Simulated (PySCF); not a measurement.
C4H13GeNOSi: results and run times by method

C4H13GeNOSi (SMILES [SiH3][O][GeH2][N]1CCCC1) has 21 atoms, and is taken here as neutral and with spin multiplicity 1. An NMR calculation at the PBE0/pcSseg-1 level (232 basis functions) finished in 2.0 min in PySCF, on 1 thread of an Arm Neoverse N1. Every run below took under five minutes.

Neighbour distances include: Ge–O 1.79 Å, Ge–N 1.81 Å, Si–O 1.66 Å, C–N 1.45 Å. NMR calculations, run with PySCF 2.14.0 (with in-house routines). Settings: pcSseg-1 (232 functions); density fitting. Each run used 1 thread of an Arm Neoverse N1.

Method  Mean C shielding (ppm)  Mean H shielding (ppm)  HOMO–LUMO gap (eV)  Wall time  Notes
PBE     138.8                   27.65                   4.70                1.9 min
PBE0    144.9                   27.87                   6.89                2.0 min    also field gradients and fields on a grid

No cost ratio is given, since the runs differ in settings.

Each time is the wall time of a single run on a shared host, where other jobs can slow it. Results belong to these settings; their convergence is not shown here.
